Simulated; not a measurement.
# InSiH5O4 at 2 levels of theory: results, times and hardware

InSiH5O4 has 11 atoms, and is taken here with a charge of +1 and with spin multiplicity 2. A run at the PBE0/def2-SVPD level (188 basis functions) finished in 23 s, on 2 threads of an Arm Neoverse V2. Every run below took under five minutes.

Neighbour distances include: In–Si 2.92 Å, In–O 2.08 to 2.42 Å, Si–O 1.59 to 1.69 Å, In–H 1.71 Å. Single point with forces, computed with an electronic-structure code. Settings: x2c-TZVPPall (296 functions); restricted open-shell. CAM-B3LYP-D3(BJ)-ATM took 66 s on 4 threads of an Arm Neoverse V2. Result: energy −6475.51808 hartree.

Another geometry was used too. Neighbour distances include: In–Si 2.93 Å, In–O 2.10 to 2.39 Å, Si–O 1.61 to 1.72 Å, In–H 1.72 Å. Single point, run with an electronic-structure code. Settings: def2-SVPD (188 functions); unrestricted; core potential. PBE0 took 23 s on 2 threads of an Arm Neoverse V2. Result: energy −782.62818 hartree.

The PBE0/def2-SVPD run was launched with `dft run input.yaml --threads 2 --pin off --max-ram 5220MiB --events-out events.jsonl --progress --plain --runs-dir runs`.

Each time is the wall time of a single run on a shared host, where other jobs can slow it. The times of the program are those of a development build of December 2026. Unless noted, its times include a search for a lower state from other starts. The results hold for the settings shown, and need not be converged.
